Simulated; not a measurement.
# What PBE and HSE06 cost for BC53

The system is a supercell of composition BC53 with a charge of −1 per cell. A run at the HSE06 level (54 atoms, 1×1×1 shifted k mesh) finished in 38 s, on one NVIDIA H100 GPU and 4 threads of an AMD EPYC 7R13 (Zen 3), building on an earlier run. Every run below took under a minute.

Cell: 54 atoms, edges of 7.577 Å, angles of 60°, 5.70 Å³ per atom. Single points with forces, computed with an electronic-structure code. Settings: no spin polarisation. Hardware for each run: one NVIDIA H100 GPU and 4 threads of an AMD EPYC 7R13 (Zen 3).
- PBE (plane waves to 420 eV with PAW (an earlier set); 2×2×2 shifted mesh; started from an earlier run; also populations and analysis of states): 12 s; gap 4.62 eV, largest force 0.038 eV/Å
- r²SCAN (plane waves to 500 eV with PAW (an earlier set); 2×2×2 shifted mesh): 17 s; gap 4.89 eV, largest force 0.045 eV/Å
- HSE06 (plane waves to 420 eV with PAW (an earlier set); 1×1×1 shifted mesh; started from an earlier run; also populations and analysis of states): 38 s; largest force 0.409 eV/Å

No ratio to PBE is drawn for r²SCAN or HSE06, since the runs differ in settings. At one k point in this cell, the results of HSE06 may be off.

Times are wall-clock times, each measured once on a shared host, where other jobs can slow it. Other jobs may have used the GPU too. The times of the program are those of a development build of December 2026. Gaps lie between the cell's highest filled and lowest empty level on the k mesh. The 1×1×1 mesh is coarse, and a denser one would cost more. The results hold for the settings shown, and need not be converged.
